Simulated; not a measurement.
# TiCdO3: results and run times by method

The system is a crystal of composition TiCdO3. A run at the r²SCAN level (20 atoms, 5×3×5 k mesh) took 1.7 min, on 1 thread of an Arm Neoverse V1. Every run below took under five minutes.

Cell: 20 atoms, space group Pnma, edges of 5.487, 7.718 and 5.370 Å, angles of 90°, 11.37 Å³ per atom. Single points with forces, stress, populations and field gradients, run with an electronic-structure code. Settings: a 5×3×5 k mesh; no spin polarisation. Each run used 1 thread of an Arm Neoverse V1.

| Method | Basis | Gap (eV) | Pressure (GPa) | Largest force (eV/Å) | Wall time |
| --- | --- | --- | --- | --- | --- |
| PBE | PAW, 420 eV | 2.18 | −1.3 | 0.032 | 45 s |
| r²SCAN | PAW, 500 eV | 2.53 | −6.9 | 0.031 | 1.7 min |

No ratio is drawn from the two times, since the runs differ in settings.

The r²SCAN run was launched with `dft run input.yaml --threads 1 --pin off --max-ram 2560MiB --backend cpu --events-out ev --progress --plain --runs-dir out`.

Each time is the wall time of a single run on a host shared with other jobs, which makes it rough. The program was a development build of December 2026, and later builds may differ in speed. Gaps are read on the k mesh, which can miss the band edges. The results hold for the settings shown, and need not be converged.
